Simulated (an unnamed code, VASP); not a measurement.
# What r²SCAN cost for LaSbTe

The system is a crystal of composition LaSbTe. A relaxation of cell and atoms at the r²SCAN+rVV10 level (6 atoms, 6×6×6 k mesh) finished in 4.6 min in the unnamed code, on 2 threads of an Arm Neoverse V1.

Starting cell: 6 atoms, space group R-3m, edges of 10.009 Å, angles of 29.9°, 36.70 Å³ per atom. Relaxation of cell and atoms, computed with the unnamed code. Further output: fields on a grid. Settings: plane waves to 500 eV with PAW; a 6×6×6 k mesh; no spin polarisation. r²SCAN+rVV10 took 4.6 min on 2 threads of an Arm Neoverse V1. Result: relaxed volume 37.98 Å³/atom, no gap.

The cell is the same as at the start above. Single point with forces and stress, run with VASP 6.6.1. Settings: plane waves to 500 eV with PAW (La, Sb, Te); a 6×6×6 k mesh; no spin polarisation; PBEsol. Result: no gap, pressure 0.0 GPa, largest force 0.015 eV/Å.

The r²SCAN+rVV10 run was launched with `dft run input.yaml --threads 2 --pin off --max-ram 2211MiB --backend cpu --events-out ev --progress --plain --runs-dir out`.

Each time is the wall time of a single run on a shared host, where other jobs can slow it. The unnamed code was a development build of December 2026, and later builds may differ in speed. Results belong to these settings; their convergence is not shown here.
